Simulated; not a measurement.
# What PBEsol and HSE06 cost for GaAl3N4

The system is a periodic cell of composition GaAl3N4. A run at the HSE06 level (96 atoms, 1×1×1 shifted k mesh) needed 89 s, on one NVIDIA H100 GPU and 2 threads of an AMD EPYC 7R13 (Zen 3).

Cell: 96 atoms, space group P1, edges of 9.388, 10.840 and 10.085 Å, angles of 90°, 10.69 Å³ per atom. Single point with forces, populations and analysis of states, run with an electronic-structure code. Settings: plane waves to 420 eV with PAW; a 1×1×1 shifted k mesh; no spin polarisation; symmetry off. HSE06 took 89 s on one NVIDIA H100 GPU and 2 threads of an AMD EPYC 7R13 (Zen 3). Result: gap 5.85 eV, largest force 0.086 eV/Å.

Starting cell: 96 atoms, space group P1, edges of 9.393, 10.846 and 10.068 Å, angles of 90°, 10.68 Å³ per atom. Relaxation of the atoms and part of the cell, run with an electronic-structure code. Further output: populations. Settings: plane waves to 420 eV with PAW; a 1×1×1 shifted k mesh; no spin polarisation; symmetry off. PBEsol took 32 s on one NVIDIA H100 GPU and 2 threads of an AMD EPYC 7R13 (Zen 3). Result: relaxed volume 10.69 Å³/atom, gap 4.39 eV.

The HSE06 run was launched with `dft run in.yaml --threads 2 --pin off --max-ram 20900MiB --runs-dir r --events-out ev --progress --plain --backend cuda --devices 0, --max-vram 18GiB`.

Times are wall-clock times, each measured once on a shared host, where other jobs can slow it. Other jobs may have used the GPU too. The program was a development build of December 2026, and later builds may differ in speed. Gaps are read on the k mesh, which can miss the band edges. The results hold for the settings shown, and need not be converged.
